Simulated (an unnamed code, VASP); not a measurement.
# What r²SCAN cost for HfSi2N4

The system is a crystal of composition HfSi2N4. A relaxation of cell and atoms at the r²SCAN+rVV10 level (7 atoms, 8×8×6 k mesh) needed 3.0 min in the unnamed code, on 4 threads of an Arm Neoverse V2.

Starting cell: 7 atoms, space group C2/m, edges of 5.549, 5.549 and 4.729 Å, angles of 111.3°, 111.3° and 31.4°, 10.03 Å³ per atom. Relaxation of cell and atoms, computed with the unnamed code. Settings: plane waves to 500 eV with PAW; an 8×8×6 k mesh; no spin polarisation. r²SCAN+rVV10 took 3.0 min on 4 threads of an Arm Neoverse V2. Result: relaxed volume 11.63 Å³/atom, gap 3.01 eV.

The cell is the same as at the start above. Single point with forces and stress, computed with VASP 6.6.1. Settings: plane waves to 600 eV with PAW (Hf_pv, N, Si); an 8×8×4 k mesh; no spin polarisation; PBEsol. Result: gap 0.73 eV, pressure −0.8 GPa, largest force 0.131 eV/Å.

The r²SCAN+rVV10 run was launched with `dft run input.yaml --threads 4 --pin off --max-ram 4608MiB --backend cpu --events-out ev --progress --plain --runs-dir out`.

Times are wall-clock times, each measured once on a host shared with other jobs, which makes it rough. The times of the unnamed code are those of a development build of December 2026. Gaps are read on the k mesh, which can miss the band edges. Results belong to these settings; their convergence is not shown here.
